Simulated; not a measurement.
# LuSb2: results and run times by method

The system is a crystal of composition LuSb2. A run at the r²SCAN level (3 atoms, 9×9×3 k mesh) needed 53 s, on 2 threads of an Arm Neoverse V2. Every run below took under a minute.

Cell: 3 atoms, space group C222, edges of 3.557, 3.557 and 8.629 Å, angles of 90°, 90° and 125°, 29.82 Å³ per atom. Single points with forces and stress, computed with an electronic-structure code. Settings: a 9×9×3 k mesh; no spin polarisation. Each one ran with 2 threads of an Arm Neoverse V2.

| Method | Basis | Gap (eV) | Pressure (GPa) | Largest force (eV/Å) | Wall time | Notes |
| --- | --- | --- | --- | --- | --- | --- |
| PBE | all-electron LAPW | none | −0.4 | 0.000 | 24 s |  |
| r²SCAN | PAW, 500 eV | none | −1.1 | 0.207 | 53 s | also bands on a path and band characters |

No ratio is drawn from the two times, since the runs differ in settings.

The r²SCAN run was launched with `dft run input.yaml --threads 2 --pin off --max-ram 5632MiB --backend cpu --events-out ev --progress --plain --runs-dir out`.

Times are wall-clock times, each measured once on a shared host, where other jobs can slow it. The times of the program are those of a development build of December 2026. The results hold for the settings shown, and need not be converged.
